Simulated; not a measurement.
# What PBE and CCSD(T) cost for BHSOCl

BHSOCl has 5 atoms, and is taken here with a charge of −1 and with spin multiplicity 1. A run at the CCSD(T)/def2-TZVP level (142 basis functions) took 58 s, on 1 thread of an Intel Xeon at 2.5 GHz (Skylake/Cascade Lake). Every run below took under a minute.

Neighbour distances: B–Cl 1.87 Å, B–S 1.92 Å, B–O 1.23 Å, S–H 1.33 Å. Single points, run with an electronic-structure code. Each run used 1 thread of an Intel Xeon at 2.5 GHz (Skylake/Cascade Lake).

| Method | Basis | Energy (hartree) | Correlation energy (hartree) | Wall time | Notes |
| --- | --- | --- | --- | --- | --- |
| PBE | def2-TZVP (142 functions) | −958.84202 | – | 6.3 s |  |
| PBEsol-D3(BJ) | def2-TZVP (142 functions) | −957.15380 | – | 5.4 s |  |
| B97M-V | def2-TZVP (142 functions) | −959.08404 | – | 18 s |  |
| HF | pcseg-1 (69 functions) | −957.23540 | – | 1.6 s |  |
| B3LYP-D3(BJ)-ATM | def2-TZVP (142 functions) | −959.36283 | – | 8.8 s |  |
| MP2 | def2-TZVP (142 functions) | −958.08575 | −0.70140 | 7.2 s | 12 frozen orbitals |
| CCSD(T) | def2-TZVP (142 functions) | −958.15035 | −0.76600 | 58 s | 12 frozen orbitals |

On like hardware and at like settings, MP2/def2-TZVP took about 0.40 times as long as B97M-V/def2-TZVP. A ratio under one can come from fewer iterations or a quieter host. No ratio to B97M-V/def2-TZVP is drawn for B3LYP-D3(BJ)-ATM/def2-TZVP or CCSD(T)/def2-TZVP, because of different settings or possibly different loads on the hosts. MP2/def2-TZVP gives 92 % of the correlation energy of CCSD(T)/def2-TZVP. A busy host probably lengthened the run of PBE/def2-TZVP.

The CCSD(T)/def2-TZVP run was launched with `dft run run.yaml --threads 1 --pin off --max-ram 2610MiB --events-out events.jsonl --progress --plain --runs-dir runs`.

Each time is the wall time of a single run on a host shared with other jobs, which makes it rough. The program was a development build of December 2026, and later builds may differ in speed. Unless noted, its times include a search for a lower state from other starts. Results belong to these settings; their convergence is not shown here.
